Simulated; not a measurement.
# Timings for GeH2OCl2: BLYP and BHLYP

GeH2OCl2 has 6 atoms, and is taken here as neutral and with spin multiplicity 1. A geometry optimisation at the BHLYP-D4/def2-SVP level (92 basis functions) took 33 s, on 2 threads of an Arm Neoverse N1.

Neighbour distances at the start: Ge–Cl 2.19 to 2.23 Å, O–H 0.97 to 0.99 Å. No bond of normal length joins GeCl2 and H2O, which come within 2.51 Å. Geometry optimisation, run with an electronic-structure code. Settings: def2-SVP (92 functions). BHLYP-D4 took 33 s on 2 threads of an Arm Neoverse N1. Result: energy −3073.27425 hartree, dipole 2.85 D.

Neighbour distances at the start: Ge–Cl 2.26 to 2.29 Å, O–H 0.98 to 0.99 Å. No bond of normal length joins GeCl2 and H2O, which come within 2.76 Å. Geometry optimisation, computed with an electronic-structure code. Settings: def2-SVPD (131 functions). BLYP took 8.6 s on 4 threads of an AMD EPYC 9R45 (Zen 5). Result: energy −3073.39745 hartree, dipole 2.68 D.

The BHLYP-D4/def2-SVP run was launched with `dft run input.yaml --threads 2 --pin off --max-ram 3072MiB --backend cpu --events-out ev --progress --plain --runs-dir out`.

Each time is the wall time of a single run on a host shared with other jobs, which makes it rough. The times of the program are those of a development build of December 2026. Unless noted, its times include a search for a lower state from other starts. Results belong to these settings; their convergence is not shown here.
